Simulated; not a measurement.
# The cost of calculations on CH4BOSi

CH4BOSi has 8 atoms, and is taken here with a charge of −1 and with spin multiplicity 1. A run at the CCSD(T)/def2-TZVPPD level (230 basis functions) took 1.9 min, on 2 threads of an Arm Neoverse V2. Every run below took under five minutes.

Neighbour distances include: B–Si 1.95 Å, C–O 1.19 Å, B–O 1.41 Å, Si–H 1.51 to 1.52 Å. Single points, computed with an electronic-structure code. Settings: def2-TZVPPD (230 functions). Each one ran with 2 threads of an Arm Neoverse V2.

| Method | Energy (hartree) | Correlation energy (hartree) | HOMO–LUMO gap (eV) | Wall time | Notes |
| --- | --- | --- | --- | --- | --- |
| PBE-D4 | −429.73570 | – | – | 3.8 s |  |
| r²SCAN-D4 | −429.94287 | – | – | 6.5 s |  |
| B3LYP-D4 | −430.08992 | – | – | 3.7 s |  |
| PBE0-D4 | −429.75614 | – | 2.60 | 3.6 s |  |
| ωB97M-V | −429.95741 | – | – | 14 s |  |
| CCSD(T) | −429.31191 | −0.72140 | – | 1.9 min | 8 frozen orbitals |

On like hardware and at like settings, r²SCAN-D4 took about 1.7 times as long as PBE-D4, ωB97M-V about 3.6 times and CCSD(T) about 31 times. The highest filled level lies above zero in at least one run, where the extra charge is then held only by the finite basis.

The CCSD(T) run was launched with `dft run in.yaml --threads 2 --pin off --events-out ev --progress --plain --max-ram 4352MiB`.

Each time is the wall time of a single run on a shared host, where other jobs can slow it. The program was a development build of December 2026, and later builds may differ in speed. Unless noted, its times include a search for a lower state from other starts. The results hold for the settings shown, and need not be converged.
